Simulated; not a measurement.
# Mg7ZnO8 at 2 levels of theory: results, times and hardware

The system is a periodic cell of composition Mg7ZnO8. A run at the r²SCAN level (64 atoms, 1×1×1 shifted k mesh) took 5.9 s, on one NVIDIA H100 GPU and 2 threads of an AMD EPYC 7R13 (Zen 3). Every run below took under ten seconds.

Cell: 64 atoms, space group Pm, edges of 8.442 Å, angles of 90°, 9.40 Å³ per atom. Single point with forces, populations, fields on a grid and analysis of states, computed with an electronic-structure code. Settings: plane waves to 500 eV with PAW; a 1×1×1 shifted k mesh; no spin polarisation; symmetry off. r²SCAN took 5.9 s on one NVIDIA H100 GPU and 2 threads of an AMD EPYC 7R13 (Zen 3). Result: gap 5.41 eV, largest force 0.036 eV/Å.

Starting cell: 64 atoms, edges of 8.441 Å, angles of 90°, 9.40 Å³ per atom. Relaxation of the atoms and part of the cell, computed with an electronic-structure code. Further output: populations and fields on a grid. Settings: plane waves to 420 eV with PAW; a 1×1×1 shifted k mesh; no spin polarisation; symmetry off. PBEsol took 7.3 s on one NVIDIA H100 GPU and 2 threads of an AMD EPYC 7R13 (Zen 3). Result: relaxed volume 9.40 Å³/atom, gap 4.59 eV.

The r²SCAN run was launched with `dft run in.yaml --threads 2 --pin off --max-ram 20900MiB --runs-dir r --events-out ev --progress --plain --backend cuda --devices 0, --max-vram 18GiB`.

Each time is the wall time of a single run on a host shared with other jobs, which makes it rough. Other jobs may have used the GPU too. The program was a development build of December 2026, and later builds may differ in speed. Gaps are read on the k mesh, which can miss the band edges. The 1×1×1 mesh is coarse, and a denser one would cost more. The results hold for the settings shown, and need not be converged.
